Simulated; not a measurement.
What PBE and CCSD(T) cost for C3H6Mg

C3H6Mg has 10 atoms, and is taken here as neutral and with spin multiplicity 1. A run at the CCSD(T)/def2-TZVPP level (209 basis functions) took 66 s, on 4 threads of an Arm Neoverse V1, building on an earlier run. Every run below took under five minutes.

Neighbour distances: Mg–C 2.10 Å, C–C 1.35 Å, C–H 1.11 Å. Single points, computed with an electronic-structure code. Settings: no search from other starts. Each run used 4 threads of an Arm Neoverse V1.

Method        Basis                       Energy (hartree)  Correlation energy (hartree)  HOMO–LUMO gap (eV)  Wall time  Notes
LDA           def2-TZVP (161 functions)   −315.91668        –                             4.12                0.65 s     started from an earlier run
PBE-D4        def2-TZVP (161 functions)   −317.71141        –                             4.22                1.1 s      started from an earlier run
B97M-V        def2-TZVP (161 functions)   −317.95672        –                             4.53                4.4 s      started from an earlier run
r²SCAN-D4     def2-TZVP (161 functions)   −317.89521        –                             4.68                2.1 s      started from an earlier run
HF            6-31G (52 functions)        −316.59246        –                             11.29               0.15 s
B3LYP-D4      6-31G (52 functions)        −317.94756        –                             5.76                0.55 s
CAM-B3LYP-D4  def2-TZVP (161 functions)   −317.93254        –                             8.11                1.4 s      started from an earlier run
ωB97X-V       def2-TZVP (161 functions)   −317.92700        –                             9.94                4.1 s      started from an earlier run
B2PLYP        def2-TZVP (161 functions)   −317.81640        –                             –                   1.9 s      4 frozen orbitals; started from an earlier run
MP2           def2-TZVP (161 functions)   −317.39125        −0.69648                      –                   0.95 s     4 frozen orbitals; started from an earlier run
RPA@PBE       def2-TZVP (161 functions)   −317.80821        −1.14727                      –                   2.1 s      4 frozen orbitals; started from an earlier run
CCSD(T)       def2-TZVPP (209 functions)  −317.47884        −0.78202                      –                   66 s       4 frozen orbitals; started from an earlier run

No ratio to PBE-D4/def2-TZVP is drawn for the higher levels, because of different settings or a start from an earlier run.

The CCSD(T)/def2-TZVPP run was launched with:
    dft run in.yaml --threads 4 --pin off --events-out ev --progress --plain --max-ram 3916MiB

Times are wall-clock times, each measured once on a shared host, where other jobs can slow it. The program was a development build of December 2026, and later builds may differ in speed. Results belong to these settings; their convergence is not shown here.
